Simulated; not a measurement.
# La16SO23: results and run times by method

The system is a supercell of composition La16SO23 with a charge of −1 per cell. A run at the HSE06 level (40 atoms, 1×1×1 shifted k mesh) finished in 4.3 min, on 8 threads of an Intel Xeon Platinum 8259CL (Cascade Lake), building on an earlier run. Every run below took under five minutes.

Cell: 40 atoms, edges of 7.881, 7.881 and 12.376 Å, angles of 90°, 90° and 120°, 16.64 Å³ per atom. Single points with forces, run with an electronic-structure code. Settings: a 1×1×1 shifted k mesh; spin-polarised; total moment held. Hardware for each run: 8 threads of an Intel Xeon Platinum 8259CL (Cascade Lake).
- PBE (plane waves to 550 eV with PAW (an earlier set)): 19 s; gap 0.34 eV, largest force 0.028 eV/Å, net moment 1.00 μB
- r²SCAN (plane waves to 500 eV with PAW (an earlier set)): 31 s; gap 0.40 eV, largest force 0.089 eV/Å, net moment 1.00 μB
- HSE06 (plane waves to 420 eV with PAW (an earlier set); started from an earlier run; also populations, field gradients and analysis of states): 4.3 min; gap 0.83 eV, largest force 0.299 eV/Å, net moment 1.00 μB

No ratio to PBE is drawn for r²SCAN or HSE06, since the runs differ in settings. At one k point in this cell, the results of HSE06 may be off.

The HSE06 run was launched with `dft run input.yaml --threads 8 --pin off --max-ram 18841MiB --backend cpu --events-out ev --progress --plain --runs-dir out`.

Each time is the wall time of a single run on a shared host, where other jobs can slow it. The program was a development build of December 2026, and later builds may differ in speed. With spin, its times can include a search for a lower state. Gaps lie between the cell's highest filled and lowest empty level on the k mesh. The 1×1×1 mesh is coarse, and a denser one would cost more. The results hold for the settings shown, and need not be converged.
